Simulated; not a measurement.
# C2H9B3: results and run times by method

C2H9B3 has 14 atoms, and is taken here as neutral and with spin multiplicity 1. A run at the r²SCAN-D4/def2-SVP level (115 basis functions) finished in 2.5 s, on 2 threads of an Arm Neoverse V1.

Neighbour distances: C–C 1.59 Å, B–C 1.53 to 1.75 Å, C–H 1.08 Å, B–H 1.17 to 1.18 Å. Single points, run with an electronic-structure code. Each one ran with 2 threads of an Arm Neoverse V1.

| Method | Basis | Energy (hartree) | Wall time | Notes |
| --- | --- | --- | --- | --- |
| r²SCAN-D4 | def2-SVP (115 functions) | −155.88948 | 2.5 s | no search from other starts |
| HF | STO-3G (34 functions) | −153.08666 | 0.18 s |  |

No ratio is drawn from the two times, since the runs differ in settings.

The r²SCAN-D4/def2-SVP run was launched with `dft run input.yaml --threads 2 --pin off --max-ram 4350MiB --events-out events.jsonl --progress --plain --runs-dir runs`.

Each time is the wall time of a single run on a host shared with other jobs, which makes it rough. The times of the program are those of a development build of December 2026. Unless noted, its times include a search for a lower state from other starts. The results hold for the settings shown, and need not be converged.
